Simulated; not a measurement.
# BSiH2O3Cl3: results and run times by method

BSiH2O3Cl3 (SMILES OB(O)O[Si](Cl)(Cl)Cl) has 10 atoms, and is taken here as neutral and with spin multiplicity 1. A run at the CCSD(T)/def2-TZVPP level (320 basis functions) needed 14 s, on one NVIDIA H100 GPU and 2 threads of an AMD EPYC 7R13 (Zen 3).

Neighbour distances: Si–Cl 2.02 Å, Si–O 1.61 Å, B–O 1.36 to 1.38 Å, O–H 0.96 Å. Single points, computed with an electronic-structure code. Hardware for each run: one NVIDIA H100 GPU and 2 threads of an AMD EPYC 7R13 (Zen 3).

| Method | Basis | Energy (hartree) | Correlation energy (hartree) | HOMO–LUMO gap (eV) | Dipole (D) | Wall time | Notes |
| --- | --- | --- | --- | --- | --- | --- | --- |
| PBE-D4 | def2-TZVPP (320 functions) | −1921.39119 | – | 6.87 | 2.01 | 3.8 s | also forces |
| r²SCAN-D4 | def2-TZVPP (320 functions) | −1922.13933 | – | 7.69 | 2.06 | 3.9 s | also forces |
| B3LYP-D4 | def2-TZVPP (320 functions) | −1922.45147 | – | 8.72 | 2.01 | 4.5 s | also forces |
| PBE0-D4 | def2-TZVPP (320 functions) | −1921.53470 | – | 9.32 | – | 3.2 s |  |
| ωB97X-V | def2-TZVPP (320 functions) | −1922.03784 | – | 13.78 | – | 4.5 s |  |
| B2PLYP | def2-TZVPP (320 functions) | −1921.70137 | – | – | – | 5.0 s | 24 frozen orbitals |
| MP2 | def2-QZVPP (568 functions) | −1920.09908 | −1.60422 | – | – | 7.5 s | 24 frozen orbitals |
| CCSD(T) | def2-TZVPP (320 functions) | −1920.01787 | −1.58236 | – | – | 14 s | 24 frozen orbitals |

No ratio to PBE-D4/def2-TZVPP is drawn for the higher levels, because of different settings or a GPU on a shared host. A busy host probably lengthened the runs of PBE-D4/def2-TZVPP and B3LYP-D4/def2-TZVPP.

The CCSD(T)/def2-TZVPP run was launched with `dft run in.yaml --threads 2 --pin off --events-out ev --progress --plain --max-ram 22528MiB --backend cuda --devices 0, --max-vram 18GiB`.

Times are wall-clock times, each measured once on a host shared with other jobs, which makes it rough. Other jobs may have used the GPU too. The times of the program are those of a development build of December 2026. Unless noted, its times include a search for a lower state from other starts. The results hold for the settings shown, and need not be converged.
